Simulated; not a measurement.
CrF at 10 levels of theory: results, times and hardware

CrF has 2 atoms, and is taken here with a charge of +1 and with spin multiplicity 5, which need not be its ground state. A run at the CCSDT(Q)/def2-TZVPP level (95 basis functions) took 48 s, on one NVIDIA H100 GPU and 2 threads of an AMD EPYC 7R13 (Zen 3). Every run below took under a minute.

Neighbour distances: Cr–F 1.76 Å. Single points, computed with an electronic-structure code. Settings: def2-TZVPP (95 functions); unrestricted.

Method    Energy (hartree)  Correlation energy (hartree)  Wall time  Hardware                                            Notes
PBE       −1143.75141       –                             13 s       1 × NVIDIA H100 + 2 threads, AMD EPYC 7R13 (Zen 3)
r²SCAN    −1144.01709       –                             17 s       1 × NVIDIA H100 + 2 threads, AMD EPYC 7R13 (Zen 3)
HF        −1142.59989       –                             7.5 s      1 thread, AMD EPYC 7R13 (Zen 3)
B3LYP     −1144.09957       –                             11 s       1 × NVIDIA H100 + 2 threads, AMD EPYC 7R13 (Zen 3)
PBE0      −1143.77586       –                             7.0 s      1 × NVIDIA H100 + 2 threads, AMD EPYC 7R13 (Zen 3)
ωB97M-V   −1143.99069       –                             11 s       1 × NVIDIA H100 + 2 threads, AMD EPYC 7R13 (Zen 3)
B2PLYP    −1143.76476       –                             5.5 s      1 × NVIDIA H100 + 2 threads, AMD EPYC 7R13 (Zen 3)  10 frozen orbitals
RPA@PBE   −1143.10927       −0.57916                      13 s       1 × NVIDIA H100 + 2 threads, AMD EPYC 7R13 (Zen 3)  10 frozen orbitals
CCSD(T)   −1142.95164       −0.35174                      22 s       1 × NVIDIA H100 + 2 threads, AMD EPYC 7R13 (Zen 3)  10 frozen orbitals
CCSDT(Q)  −1142.95315       −0.35326                      48 s       1 × NVIDIA H100 + 2 threads, AMD EPYC 7R13 (Zen 3)  10 frozen orbitals

No ratio to PBE is drawn for the higher levels, because of searches for a lower state. CCSDT(Q) lies 1.51 millihartree below CCSD(T).

The CCSDT(Q) run was launched with:
    dft run in.yaml --threads 2 --pin off --events-out ev --progress --plain --max-ram 24576MiB --backend cuda --devices 0, --max-vram 18GiB

Times are wall-clock times, each measured once on a shared host, where other jobs can slow it. Other jobs may have used the GPU too. The program was a development build of December 2026, and later builds may differ in speed. Unless noted, its times include a search for a lower state from other starts. Results belong to these settings; their convergence is not shown here.
